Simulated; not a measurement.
# Timings for C2H4SiTe: BLYP, CCSD(T) and more

C2H4SiTe (SMILES C=C1[SiH2][Te]1) has 8 atoms, and is taken here as neutral and with spin multiplicity 1. A run at the CCSD(T)/def2-TZVPP level (210 basis functions) needed 1.7 min, on 2 threads of an AMD EPYC 9B14.

Neighbour distances include: Si–Te 2.45 Å, C–Te 2.16 Å, Si–C 1.81 Å, C–C 1.32 Å. Single points, computed with an electronic-structure code. Settings: core potential. Each one ran with 2 threads of an AMD EPYC 9B14.

| Method | Basis | Energy (hartree) | Correlation energy (hartree) | HOMO–LUMO gap (eV) | Dipole (D) | Wall time | Notes |
| --- | --- | --- | --- | --- | --- | --- | --- |
| BLYP-D4 | def2-TZVPP (210 functions) | −636.06316 | – | 3.11 | – | 2.0 s |  |
| revPBE-D4 | def2-TZVPP (210 functions) | −636.12401 | – | 3.19 | – | 2.0 s |  |
| B97M-V | def2-TZVPP (210 functions) | −636.05377 | – | 3.51 | – | 8.0 s |  |
| r²SCAN-D4 | def2-TZVPP (210 functions) | −636.16874 | – | 3.55 | 1.10 | 4.3 s | also forces |
| HSE06-D4 | def2-TZVPP (210 functions) | −635.92057 | – | 4.12 | – | 3.5 s |  |
| PBE0-D4 | def2-TZVPP (210 functions) | −635.93355 | – | 4.87 | – | 3.8 s |  |
| ωB97X-V | def2-TZVPP (210 functions) | −636.04397 | – | 8.90 | – | 7.5 s |  |
| B2PLYP | def2-TZVPP (210 functions) | −635.76559 | – | – | – | 5.5 s | 11 frozen orbitals |
| MP2 | def2-QZVPP (386 functions) | −635.09962 | −1.09428 | – | – | 18 s | 11 frozen orbitals |
| RPA@PBE | def2-TZVPP (210 functions) | −635.27540 | −1.33460 | – | – | 8.0 s | 11 frozen orbitals |
| CCSD(T) | def2-TZVPP (210 functions) | −634.93192 | −0.94049 | – | – | 1.7 min | 11 frozen orbitals |

With matching settings and hardware, B2PLYP/def2-TZVPP took about 2.7 times as long as BLYP-D4/def2-TZVPP, RPA@PBE/def2-TZVPP about 4.0 times and CCSD(T)/def2-TZVPP about 52 times. No ratio to BLYP-D4/def2-TZVPP is drawn for r²SCAN-D4/def2-TZVPP or MP2/def2-QZVPP, since the runs differ in settings.

The CCSD(T)/def2-TZVPP run was launched with `dft run in.yaml --threads 2 --pin off --events-out ev --progress --plain --max-ram 4352MiB`.

Each time is the wall time of a single run on a host shared with other jobs, which makes it rough. The program was a development build of December 2026, and later builds may differ in speed. Unless noted, its times include a search for a lower state from other starts. Results belong to these settings; their convergence is not shown here.
